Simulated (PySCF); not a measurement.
# C6H8N2: results and run times by method

C6H8N2 (SMILES [H]N=Cc1ccn(C)c1) has 16 atoms, and is taken here as neutral and with spin multiplicity 1. An NMR calculation at the PBE0/pcSseg-1 level (176 basis functions) took 24 s in PySCF, on 1 thread of an Arm Neoverse V2. Every run below took under a minute.

Neighbour distances: C–N 1.26 to 1.44 Å, C–C 1.36 to 1.45 Å, N–H 1.02 Å, C–H 1.07 to 1.09 Å. NMR calculations with field gradients, run with PySCF 2.14.0 (with in-house routines). Settings: density fitting. Each run used 1 thread of an Arm Neoverse V2.

| Method | Basis | Mean C shielding (ppm) | Mean H shielding (ppm) | HOMO–LUMO gap (eV) | Wall time | Notes |
| --- | --- | --- | --- | --- | --- | --- |
| OPBE | 6-31G* (128 functions) | 93.2 | 26.27 | 3.92 | 15 s | continuum solvent, dimethylsulfoxide; also a triplet excitation |
| PBE0 | pcSseg-1 (176 functions) | 70.6 | 25.49 | 5.93 | 24 s |  |

No cost ratio is given, since the runs differ in settings.

Each time is the wall time of a single run on a host shared with other jobs, which makes it rough. The results hold for the settings shown, and need not be converged.
